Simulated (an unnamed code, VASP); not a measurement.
The cost of calculations on In16AlP16

The system is a supercell of composition In16AlP16 with a charge of +1 per cell.

Cell: 33 atoms, edges of 10.233 Å, angles of 109.5°, 25.00 Å³ per atom. Single points with forces, computed with the unnamed code. Settings: no spin polarisation. Each run used 8 threads of an Arm Neoverse V1.

Method  Basis                         k mesh         Gap (eV)  Largest force (eV/Å)  Wall time
LDA     PAW (an earlier set), 420 eV  1×1×1 shifted  1.04      0.074                 4.8 s
PBE     PAW (an earlier set), 420 eV  2×2×2 shifted  0.90      0.110                 17 s
r²SCAN  PAW (an earlier set), 500 eV  1×1×1 shifted  1.24      0.057                 8.8 s

No ratio to PBE is drawn for r²SCAN, since the runs differ in settings.

Cell: 33 atoms, edges of 10.233 Å, angles of 109.5°, 25.00 Å³ per atom. Its atoms' positions may differ from those above. Single point with forces and stress, computed with VASP 6.6.1. Settings: plane waves to 440 eV with PAW (Al, In_d, P); a 1×1×1 k mesh; no spin polarisation; r²SCANh (PRECFOCK = Fast). Result: largest force 0.230 eV/Å.

Each step of the r²SCANh run was launched with:
    mpirun -np 1 vasp_gam > vasp.out

Times are wall-clock times, each measured once on a shared host, where other jobs can slow it. The times of the unnamed code are those of a development build of December 2026. Gaps lie between the cell's highest filled and lowest empty level on the k mesh. The 1×1×1 mesh is coarse, and a denser one would cost more. The results hold for the settings shown, and need not be converged.
